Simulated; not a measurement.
# The cost of calculations on C48H18S16

C48H18S16 has 82 atoms, and is taken here with a charge of −1 and with spin multiplicity 2. A run at the PBE0-D4/def2-SVP level (1050 basis functions) took 25 s, on one NVIDIA H100 GPU and 11 threads of an AMD EPYC 7R13 (Zen 3). Every run below took under a minute.

Neighbour distances: C–S 1.74 to 1.77 Å, C–C 1.38 to 1.44 Å, C–H 1.10 Å. Single points, computed with an electronic-structure code. Settings: def2-SVP (1050 functions); unrestricted; no search from other starts; density fitting. Each run used one NVIDIA H100 GPU and 11 threads of an AMD EPYC 7R13 (Zen 3).

| Method | Energy (hartree) | Wall time | Notes |
| --- | --- | --- | --- |
| PBE-D4 | −8203.06538 | 12 s | started from an earlier run |
| LC-ωPBE | −8204.44187 | 44 s | started from an earlier run |
| PBE0-D4 | −8203.62130 | 25 s |  |

No ratio to PBE-D4 is drawn for LC-ωPBE or PBE0-D4, because of different settings or a start from an earlier run. ⟨S²⟩ of the unrestricted determinant reaches 1.23, against 0.75 for a pure spin state.

The PBE0-D4 run was launched with `dft run in.yaml --threads 11 --pin off --events-out ev --progress --plain --max-ram 174080MiB --backend cuda --devices 0, --max-vram 75GiB`.

Times are wall-clock times, each measured once on a host shared with other jobs, which makes it rough. The times of the program are those of a development build of December 2026. The results hold for the settings shown, and need not be converged.
